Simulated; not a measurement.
# Zr2S3: results and run times by method

The system is a crystal of composition Zr2S3. A run at the r²SCAN level (5 atoms, 12×12×12 k mesh) needed 54 s, on 1 thread of an Arm Neoverse V2.

Cell: 5 atoms, space group R-3m, edges of 9.841 Å, angles of 21.7°, 22.80 Å³ per atom. Single points with forces and stress, computed with an electronic-structure code. Settings: a 12×12×12 k mesh; no spin polarisation. Hardware for each run: 1 thread of an Arm Neoverse V2.

| Method | Basis | Gap (eV) | Pressure (GPa) | Largest force (eV/Å) | Wall time | Notes |
| --- | --- | --- | --- | --- | --- | --- |
| PBE | PAW, 420 eV | none | 0.0 | 0.001 | 2.1 min | also bands on a path, DOS, Bader charges, populations and fields on a grid |
| r²SCAN | PAW, 500 eV | none | −0.5 | 0.145 | 54 s |  |

No ratio is drawn from the two times, since the runs differ in settings.

The r²SCAN run was launched with `dft run input.yaml --threads 1 --pin off --max-ram 2560MiB --backend cpu --events-out ev --progress --plain --runs-dir out`.

Each time is the wall time of a single run on a host shared with other jobs, which makes it rough. The times of the program are those of a development build of December 2026. The results hold for the settings shown, and need not be converged.
